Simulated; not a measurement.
# C2H4F2OSi: results and run times by method

C2H4F2OSi (SMILES F[SiH2]C1(F)CO1) has 10 atoms, and is taken here as neutral and with spin multiplicity 3, which need not be its ground state. A run at the ωB97X/aug-cc-pVTZ level (372 basis functions) needed 71 s, on 4 threads of an Intel Xeon Platinum 8559C (Emerald Rapids).

Neighbour distances include: Si–F 1.60 Å, Si–C 1.89 Å, C–F 1.37 Å, C–O 1.39 to 1.43 Å. Single points with forces, computed with an electronic-structure code. Settings: aug-cc-pVTZ (372 functions). Hardware for each run: 4 threads of an Intel Xeon Platinum 8559C (Emerald Rapids).
- SVWN5 (restricted open-shell): 20 s; energy −639.29987 hartree, dipole 3.49 D
- ωB97X (unrestricted): 71 s; energy −642.83311 hartree, dipole 4.52 D

No ratio is drawn from the two times, since the runs differ in settings.

The ωB97X run was launched with `dft run in.yaml --threads 4 --pin off --events-out ev --progress --plain --max-ram 10444MiB`.

Times are wall-clock times, each measured once on a shared host, where other jobs can slow it. The times of the program are those of a development build of December 2026. Unless noted, its times include a search for a lower state from other starts. The results hold for the settings shown, and need not be converged.
